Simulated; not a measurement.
# What PBE and PBE0 cost for Ti2P2

Ti2P2 has 4 atoms, and is taken here as neutral and with spin multiplicity 5, which need not be its ground state. A run at the PBE0-D4/def2-TZVP level (164 basis functions) needed 15 s, on 4 threads of an Arm Neoverse V2, building on an earlier run.

Neighbour distances: Ti–Ti 2.63 Å, Ti–P 2.32 Å. Single points, computed with an electronic-structure code. Settings: unrestricted; no search from other starts. Each run used 4 threads of an Arm Neoverse V2.

| Method | Basis | Energy (hartree) | Wall time | Notes |
| --- | --- | --- | --- | --- |
| PBE-D4 | def2-TZVP (164 functions) | −2380.87986 | 3.9 s | started from an earlier run |
| revPBE-D4 | def2-TZVP (164 functions) | −2381.31521 | 3.7 s | started from an earlier run |
| r²SCAN-D4 | def2-TZVP (164 functions) | −2381.49873 | 11 s | started from an earlier run |
| HF | 6-31G (80 functions) | −2378.03603 | 3.7 s |  |
| B3LYP-D4 | 6-31G (80 functions) | −2381.43078 | 3.4 s |  |
| PBE0-D4 | def2-TZVP (164 functions) | −2380.93308 | 15 s | started from an earlier run |
| r²SCANh-D4 | def2-TZVP (164 functions) | −2381.46107 | 17 s | started from an earlier run |

On like hardware and at like settings, B3LYP-D4/6-31G took about as long as HF/6-31G. No ratio to HF/6-31G is drawn for PBE0-D4/def2-TZVP or r²SCANh-D4/def2-TZVP, since the runs differ in settings. ⟨S²⟩ of the unrestricted determinant reaches 6.77, against 6.00 for a pure spin state.

The PBE0-D4/def2-TZVP run was launched with `dft run in.yaml --threads 4 --pin off --events-out ev --progress --plain --max-ram 4787MiB`.

Times are wall-clock times, each measured once on a shared host, where other jobs can slow it. The times of the program are those of a development build of December 2026. Results belong to these settings; their convergence is not shown here.
